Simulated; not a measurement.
AlBSi2H5F at 2 levels of theory: results, times and hardware

AlBSi2H5F has 10 atoms, and is taken here as neutral and with spin multiplicity 1. A run at the r²SCAN-D4/def2-SVP level (107 basis functions) took 1.1 s, on 2 threads of an Intel Xeon 6975P-C (Granite Rapids). Every run below took under ten seconds.

Neighbour distances include: Si–Si 2.27 Å, Al–Si 2.52 to 2.74 Å, Al–F 1.67 Å, B–Si 1.94 Å. Single points, run with an electronic-structure code. Each one ran with 2 threads of an Intel Xeon 6975P-C (Granite Rapids).

Method     Basis                     Energy (hartree)  HOMO–LUMO gap (eV)  Wall time  Notes
r²SCAN-D4  def2-SVP (107 functions)  −948.53891        2.03                1.1 s      no search from other starts
HF         STO-3G (42 functions)     −935.33358        –                   0.14 s

No ratio is drawn from the two times, since the runs differ in settings.

The r²SCAN-D4/def2-SVP run was launched with:
    dft run input.yaml --threads 2 --pin off --max-ram 4350MiB --events-out events.jsonl --progress --plain --runs-dir runs

Times are wall-clock times, each measured once on a host shared with other jobs, which makes it rough. The times of the program are those of a development build of December 2026. Unless noted, its times include a search for a lower state from other starts. The results hold for the settings shown, and need not be converged.
